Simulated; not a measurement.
# How long does CCSD(T) take for SnSiNH7O?

SnSiNH7O (SMILES O[SiH2][NH2+][SnH2-]) has 11 atoms, and is taken here as neutral and with spin multiplicity 1. A run at the CCSD(T)/def2-SVP level (107 basis functions) needed 11 s, on 2 threads of an Arm Neoverse V2. Every run below took under a minute.

Neighbour distances include: Sn–N 2.42 Å, Si–O 1.64 Å, Si–N 1.80 Å, Sn–H 1.79 to 1.80 Å. Single points, computed with an electronic-structure code. Settings: core potential. Hardware for each run: 2 threads of an Arm Neoverse V2.
- MP2 (def2-TZVPP, 252 functions; 11 frozen orbitals): 6.3 s; energy −636.72727 hartree, correlation energy −0.92356 hartree
- CCSD(T) (def2-SVP, 107 functions; 11 frozen orbitals): 11 s; energy −636.16756 hartree, correlation energy −0.64639 hartree

No cost ratio is given, since the runs differ in settings.

Another geometry was used too. Neighbour distances include: Sn–N 2.48 Å, Si–O 1.60 Å, Si–N 1.79 Å, Sn–H 1.81 to 1.83 Å. Single point, computed with an electronic-structure code. Settings: def2-SVP (107 functions); no search from other starts; core potential. r²SCAN-D4 took 1.7 s on 2 threads of an Arm Neoverse V2. Result: energy −637.81055 hartree.

The CCSD(T)/def2-SVP run was launched with `dft run input.yaml --threads 2 --pin off --max-ram 4350MiB --events-out events.jsonl --progress --plain --runs-dir runs`.

Times are wall-clock times, each measured once on a host shared with other jobs, which makes it rough. The program was a development build of December 2026, and later builds may differ in speed. Unless noted, its times include a search for a lower state from other starts. Results belong to these settings; their convergence is not shown here.
